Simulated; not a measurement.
# How long does CCSD(T) take for C3H5ClSi?

C3H5ClSi has 10 atoms, and is taken here as neutral and with spin multiplicity 1. A run at the CCSD(T)/def2-TZVPP level (247 basis functions) took 55 s, on 4 threads of an Intel Xeon at 2.6 GHz.

Neighbour distances include: C–Cl 1.71 Å, Si–C 1.86 to 2.33 Å, C–C 1.34 to 1.52 Å, Si–H 1.49 Å. Single points, run with an electronic-structure code. Each run used 4 threads of an Intel Xeon at 2.6 GHz.

| Method | Basis | Energy (hartree) | Correlation energy (hartree) | HOMO–LUMO gap (eV) | Dipole (D) | Wall time | Notes |
| --- | --- | --- | --- | --- | --- | --- | --- |
| LDA | def2-TZVPP (247 functions) | −863.30410 | – | 4.73 | – | 1.1 s |  |
| revPBE-D4 | def2-TZVPP (247 functions) | −866.89486 | – | 4.84 | – | 1.8 s |  |
| B97M-V | def2-TZVPP (247 functions) | −866.85629 | – | 5.31 | – | 6.5 s |  |
| r²SCAN-D4 | def2-TZVPP (247 functions) | −866.91679 | – | 5.20 | 1.76 | 3.7 s | also forces |
| HSE06-D4 | def2-TZVPP (247 functions) | −866.61430 | – | 6.14 | – | 2.7 s |  |
| PBE0-D4 | def2-TZVPP (247 functions) | −866.63597 | – | 6.92 | – | 2.4 s |  |
| ωB97X-V | def2-TZVPP (247 functions) | −866.89690 | – | 11.41 | – | 6.0 s |  |
| B2PLYP | def2-TZVPP (247 functions) | −866.68378 | – | – | – | 4.2 s | 13 frozen orbitals |
| MP2 | def2-QZVPP (461 functions) | −865.84525 | −0.84992 | – | – | 16 s | 13 frozen orbitals |
| RPA@PBE | def2-TZVPP (247 functions) | −866.23457 | −1.32439 | – | – | 4.0 s | 13 frozen orbitals |
| CCSD(T) | def2-TZVPP (247 functions) | −865.84706 | −0.87846 | – | – | 55 s | 13 frozen orbitals |

On like hardware and at like settings, B2PLYP/def2-TZVPP took about 3.8 times as long as LDA/def2-TZVPP, RPA@PBE/def2-TZVPP about 3.6 times and CCSD(T)/def2-TZVPP about 50 times. No ratio to LDA/def2-TZVPP is drawn for r²SCAN-D4/def2-TZVPP or MP2/def2-QZVPP, since the runs differ in settings.

The CCSD(T)/def2-TZVPP run was launched with `dft run in.yaml --threads 4 --pin off --events-out ev --progress --plain --max-ram 10444MiB`.

Each time is the wall time of a single run on a shared host, where other jobs can slow it. The times of the program are those of a development build of December 2026. Unless noted, its times include a search for a lower state from other starts. The results hold for the settings shown, and need not be converged.
